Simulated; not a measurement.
# How long does CCSD(T) take for GeSi2HF?

GeSi2HF (SMILES F[SiH+][Si]#[Ge]) has 5 atoms, and is taken here with a charge of +1 and with spin multiplicity 2. A run at the CCSD(T)/def2-SVP level (87 basis functions) finished in 28 s, on 2 threads of an Intel Xeon at 2.7 GHz. Every run below took under a minute.

Neighbour distances: Ge–Si 2.36 Å, Si–Si 2.24 Å, Si–F 1.60 Å, Si–H 1.48 Å. Single points, run with an electronic-structure code. Settings: unrestricted. Hardware for each run: 2 threads of an Intel Xeon at 2.7 GHz.

| Method | Basis | Energy (hartree) | Correlation energy (hartree) | Wall time | Notes |
| --- | --- | --- | --- | --- | --- |
| PBE0 | def2-TZVPD (189 functions) | −2755.60158 | – | 20 s | also forces |
| MP2 | def2-TZVPP (177 functions) | −2753.68225 | −0.63691 | 39 s | 20 frozen orbitals |
| CCSD(T) | def2-SVP (87 functions) | −2753.01958 | −0.58413 | 28 s | 20 frozen orbitals |

No ratio to PBE0/def2-TZVPD is drawn for MP2/def2-TZVPP or CCSD(T)/def2-SVP, since the runs differ in settings. ⟨S²⟩ of the unrestricted determinant reaches 1.23, against 0.75 for a pure spin state. The T1 diagnostic reaches 0.053, so coupled cluster is less dependable here than usual.

Another geometry was used too. Neighbour distances: Ge–Si 2.26 Å, Si–Si 2.27 Å, Si–F 1.60 Å, Si–H 1.46 Å. Single point, computed with an electronic-structure code. Settings: def2-SVP (87 functions); unrestricted; no search from other starts. r²SCAN-D4 took 4.5 s on 2 threads of an Intel Xeon at 2.7 GHz. Result: energy −2755.47859 hartree.

The CCSD(T)/def2-SVP run was launched with `dft run input.yaml --threads 2 --pin off --max-ram 4350MiB --events-out events.jsonl --progress --plain --runs-dir runs`.

Times are wall-clock times, each measured once on a host shared with other jobs, which makes it rough. The program was a development build of December 2026, and later builds may differ in speed. Unless noted, its times include a search for a lower state from other starts. The results hold for the settings shown, and need not be converged.
